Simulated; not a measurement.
# How long does PBE0 take for Sn2O4?

Sn2O4 has 6 atoms, and is taken here as neutral and with spin multiplicity 1. A run at the PBE0-D4/def2-TZVP level (224 basis functions) needed 1.9 s, on 4 threads of an Intel Xeon Platinum 8581C (Emerald Rapids). Every run below took under ten seconds.

Neighbour distances: Sn–O 2.01 to 2.23 Å, O–O 1.35 Å. Single points, computed with an electronic-structure code. Settings: def2-TZVP (224 functions); no search from other starts; core potential. Hardware for each run: 4 threads of an Intel Xeon Platinum 8581C (Emerald Rapids).

| Method | Energy (hartree) | HOMO–LUMO gap (eV) | Wall time | Notes |
| --- | --- | --- | --- | --- |
| PBE-D4 | −729.27534 | 0.45 | 1.2 s | started from an earlier run |
| r²SCAN-D4 | −729.56805 | 0.67 | 1.9 s | started from an earlier run |
| PBE0-D4 | −729.23804 | 2.29 | 1.9 s |  |

No ratio to PBE-D4 is drawn for r²SCAN-D4 or PBE0-D4, because of different settings or a start from an earlier run.

The PBE0-D4 run was launched with `dft run in.yaml --threads 4 --pin off --events-out ev --progress --plain --max-ram 4787MiB`.

Each time is the wall time of a single run on a host shared with other jobs, which makes it rough. The program was a development build of December 2026, and later builds may differ in speed. Results belong to these settings; their convergence is not shown here.
